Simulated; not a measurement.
# VH4O2F4 at 9 levels of theory: results, times and hardware

VH4O2F4 has 11 atoms, and is taken here as neutral and with spin multiplicity 2. A run at the RPA@PBE/def2-TZVP level (255 basis functions) finished in 4.7 s, on 4 threads of an AMD EPYC 9R45 (Zen 5), building on an earlier run. Every run below took under ten seconds.

Neighbour distances: V–F 1.76 to 1.77 Å, V–O 2.25 Å, O–H 0.98 Å. Single points, computed with an electronic-structure code. Settings: unrestricted; no search from other starts. Each run used 4 threads of an AMD EPYC 9R45 (Zen 5).

| Method | Basis | Energy (hartree) | Correlation energy (hartree) | Dipole (D) | Wall time | Notes |
| --- | --- | --- | --- | --- | --- | --- |
| PBE-D4 | def2-TZVP (255 functions) | −1496.00279 | – | 2.87 | 2.4 s | started from an earlier run; also forces |
| B97M-V | def2-TZVP (255 functions) | −1496.31759 | – | – | 7.0 s | started from an earlier run |
| r²SCAN-D4 | def2-TZVP (255 functions) | −1496.49535 | – | – | 3.6 s | started from an earlier run |
| HF | STO-3G (52 functions) | −1475.54328 | – | – | 0.25 s |  |
| BHLYP-D4 | def2-TZVP (255 functions) | −1496.44741 | – | – | 8.5 s | started from an earlier run |
| PBE0-D4 | def2-TZVP (255 functions) | −1495.97677 | – | – | 8.0 s | started from an earlier run |
| PBE-QIDH | def2-TZVP (255 functions) | −1495.75295 | – | – | 6.5 s | 11 frozen orbitals; started from an earlier run |
| MP2 | def2-TZVP (255 functions) | −1495.07022 | −1.94549 | – | 3.9 s | 11 frozen orbitals; started from an earlier run |
| RPA@PBE | def2-TZVP (255 functions) | −1495.90299 | −2.96231 | – | 4.7 s | 11 frozen orbitals; started from an earlier run |

No ratio to PBE-D4/def2-TZVP is drawn for the higher levels, since the runs differ in settings.

The RPA@PBE/def2-TZVP run was launched with `dft run in.yaml --threads 4 --pin off --events-out ev --progress --plain --max-ram 4787MiB`.

Each time is the wall time of a single run on a host shared with other jobs, which makes it rough. The times of the program are those of a development build of December 2026. Results belong to these settings; their convergence is not shown here.
